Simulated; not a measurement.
# SnH4O2 at 8 levels of theory: results, times and hardware

SnH4O2 has 7 atoms, and is taken here with a charge of +1 and with spin multiplicity 2. A run at the CCSD(T)/def2-TZVPP level (168 basis functions) took 4.2 min, on 4 threads of an Arm Neoverse V2. Every run below took under five minutes.

Neighbour distances: Sn–O 1.96 Å, Sn–H 1.70 Å, O–H 0.96 Å. Single points, computed with an electronic-structure code. Settings: unrestricted; core potential. Each one ran with 4 threads of an Arm Neoverse V2.

| Method | Basis | Energy (hartree) | Correlation energy (hartree) | Wall time | Notes |
| --- | --- | --- | --- | --- | --- |
| PBE-D4 | def2-TZVPP (168 functions) | −366.70618 | – | 3.9 s |  |
| r²SCAN-D4 | def2-TZVPP (168 functions) | −366.86972 | – | 11 s |  |
| B3LYP-D4 | def2-TZVPP (168 functions) | −366.93477 | – | 3.5 s |  |
| PBE0-D4 | def2-TZVPP (168 functions) | −366.69536 | – | 4.1 s |  |
| ωB97M-V | def2-TZVPP (168 functions) | −366.73672 | – | 26 s |  |
| B2PLYP | def2-TZVPP (168 functions) | −366.52964 | – | 20 s | 6 frozen orbitals |
| MP2 | def2-QZVPP (316 functions) | −366.15301 | −1.00522 | 58 s | 6 frozen orbitals |
| CCSD(T) | def2-TZVPP (168 functions) | −365.94072 | −0.80305 | 4.2 min | 6 frozen orbitals |

No ratio to PBE-D4/def2-TZVPP is drawn for the higher levels, because of different settings or searches for a lower state.

The CCSD(T)/def2-TZVPP run was launched with `dft run in.yaml --threads 4 --pin off --events-out ev --progress --plain --max-ram 10444MiB`.

Times are wall-clock times, each measured once on a host shared with other jobs, which makes it rough. The times of the program are those of a development build of December 2026. Unless noted, its times include a search for a lower state from other starts. The results hold for the settings shown, and need not be converged.
